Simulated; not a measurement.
# SiNH3ICl: results and run times by method

SiNH3ICl (SMILES Cl.[H]N=[SiH]I) has 7 atoms, and is taken here as neutral and with spin multiplicity 1. A run at the r²SCAN-D4/def2-SVP level (91 basis functions) took 6.6 s, on 1 thread of an AMD EPYC (Zen 3).

Neighbour distances include: Si–I 2.49 Å, Si–N 1.61 Å, Cl–H 1.28 Å, Si–H 1.43 Å. No bond of normal length joins HCl and SiNH2I, which come within 2.97 Å. Single points, computed with an electronic-structure code. Each run used 1 thread of an AMD EPYC (Zen 3).

| Method | Basis | Energy (hartree) | Wall time | Notes |
| --- | --- | --- | --- | --- |
| r²SCAN-D4 | def2-SVP (91 functions) | −1103.70566 | 6.6 s | no search from other starts; core potential |
| HF | STO-3G (53 functions) | −7646.28676 | 2.1 s |  |

No ratio is drawn from the two times, since the runs differ in settings.

The r²SCAN-D4/def2-SVP run was launched with `dft run input.yaml --threads 1 --pin off --max-ram 2610MiB --events-out events.jsonl --progress --plain --runs-dir runs`.

Each time is the wall time of a single run on a host shared with other jobs, which makes it rough. The program was a development build of December 2026, and later builds may differ in speed. Unless noted, its times include a search for a lower state from other starts. Results belong to these settings; their convergence is not shown here.
